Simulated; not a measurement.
# How long does HSE06 take for Ge3SiO8?

The system is a crystal of composition Ge3SiO8. A run at the HSE06 level (12 atoms, 4×4×2 k mesh) finished in 79 s, on one NVIDIA H100 GPU and 2 threads of an AMD EPYC 7R13 (Zen 3). Every run below took under five minutes.

Cell: 12 atoms, space group Pmm2, edges of 3.468, 5.740 and 6.194 Å, angles of 90°, 10.27 Å³ per atom. Single points with forces, stress and bands on a path, computed with an electronic-structure code. Settings: no spin polarisation. Each one ran with one NVIDIA H100 GPU and 2 threads of an AMD EPYC 7R13 (Zen 3).

| Method | Basis | k mesh | Gap (eV) | Pressure (GPa) | Largest force (eV/Å) | Wall time | Notes |
| --- | --- | --- | --- | --- | --- | --- | --- |
| PBE | PAW, 420 eV | 8×4×4 | 3.05 | 8.9 | 0.690 | 9.3 s |  |
| r²SCAN | PAW, 500 eV | 8×4×4 | 3.69 | 0.0 | 0.001 | 12 s |  |
| HSE06 | PAW, 420 eV | 4×4×2 | 4.88 | −1.2 | 0.260 | 79 s | also fields on a grid |
| PBE0 | PAW, 420 eV | 4×4×2 | 5.63 | −1.2 | 0.265 | 43 s |  |

No ratio to PBE is drawn for r²SCAN, HSE06 or PBE0, since the runs differ in settings.

Starting cell: 12 atoms, space group Pmm2, edges of 3.582, 5.733 and 6.852 Å, angles of 90°, 11.73 Å³ per atom. Relaxations of cell and atoms, computed with an electronic-structure code. Settings: a 6×4×4 k mesh; no spin polarisation. Each one ran with one NVIDIA H100 GPU and 2 threads of an AMD EPYC 7R13 (Zen 3).

| Method | Basis | Relaxed volume (Å³/atom) | Gap (eV) | Wall time | Notes |
| --- | --- | --- | --- | --- | --- |
| PBEsol | PAW, 420 eV | 10.66 | 2.99 | 53 s | also fields on a grid |
| r²SCAN | PAW, 500 eV | 10.27 | 3.66 | 62 s |  |

No cost ratio is given, since the runs differ in settings.

Times are wall-clock times, each measured once on a host shared with other jobs, which makes it rough. Other jobs may have used the GPU too. The program was a development build of December 2026, and later builds may differ in speed. Gaps are read on the k mesh, which can miss the band edges. The results hold for the settings shown, and need not be converged.
